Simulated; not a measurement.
# What PBE and HSE06 cost for AlSi11N15

The system is a supercell of composition AlSi11N15 with a charge of +1 per cell. A run at the HSE06 level (27 atoms, 1×1×1 shifted k mesh) finished in 24 s, on 8 threads of an Intel Xeon Platinum 8259CL (Cascade Lake), building on an earlier run.

Cell: 27 atoms, edges of 7.663, 7.663 and 5.852 Å, angles of 90°, 90° and 120°, 11.02 Å³ per atom. Single points with forces, computed with an electronic-structure code. Settings: a 1×1×1 shifted k mesh; spin-polarised; total moment held. Hardware for each run: 8 threads of an Intel Xeon Platinum 8259CL (Cascade Lake).
- PBE (plane waves to 550 eV with PAW (an earlier set)): 4.4 s; gap 0.93 eV, largest force 0.022 eV/Å, net moment 1.00 μB
- r²SCAN (plane waves to 500 eV with PAW (an earlier set)): 7.6 s; gap 1.44 eV, largest force 0.322 eV/Å, net moment 1.00 μB
- HSE06 (plane waves to 420 eV with PAW (an earlier set); started from an earlier run; also populations, field gradients and analysis of states): 24 s; gap 1.93 eV, largest force 0.412 eV/Å, net moment 1.00 μB

No ratio to PBE is drawn for r²SCAN or HSE06, since the runs differ in settings. At one k point in this cell, the results of HSE06 may be off.

The HSE06 run was launched with `dft run input.yaml --threads 8 --pin off --max-ram 18841MiB --backend cpu --events-out ev --progress --plain --runs-dir out`.

Times are wall-clock times, each measured once on a host shared with other jobs, which makes it rough. The program was a development build of December 2026, and later builds may differ in speed. With spin, its times can include a search for a lower state. Gaps lie between the cell's highest filled and lowest empty level on the k mesh. The 1×1×1 mesh is coarse, and a denser one would cost more. Results belong to these settings; their convergence is not shown here.
